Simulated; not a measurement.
# NaNHSF at 2 levels of theory: results, times and hardware

NaNHSF has 5 atoms, and is taken here as neutral and with spin multiplicity 1. A run at the CCSD(T)/def2-TZVPP level (150 basis functions) took 73 s, on 1 thread of an Arm Neoverse V1.

Neighbour distances include: N–S 1.56 Å, Na–F 1.98 Å, Na–N 2.37 Å, Na–H 2.20 Å. Single points, run with an electronic-structure code. Each run used 1 thread of an Arm Neoverse V1.

| Method | Basis | Energy (hartree) | Correlation energy (hartree) | HOMO–LUMO gap (eV) | Dipole (D) | Wall time | Notes |
| --- | --- | --- | --- | --- | --- | --- | --- |
| PBE0 | def2-TZVPD (167 functions) | −715.35380 | – | 2.48 | 6.14 | 7.2 s | also forces |
| CCSD(T) | def2-TZVPP (150 functions) | −714.78170 | −0.87347 | – | – | 73 s | 8 frozen orbitals |

No ratio is drawn from the two times, since the runs differ in settings.

The CCSD(T)/def2-TZVPP run was launched with `dft run input.yaml --threads 1 --pin off --max-ram 2610MiB --events-out events.jsonl --progress --plain --runs-dir runs`.

Each time is the wall time of a single run on a shared host, where other jobs can slow it. The times of the program are those of a development build of December 2026. Unless noted, its times include a search for a lower state from other starts. Results belong to these settings; their convergence is not shown here.
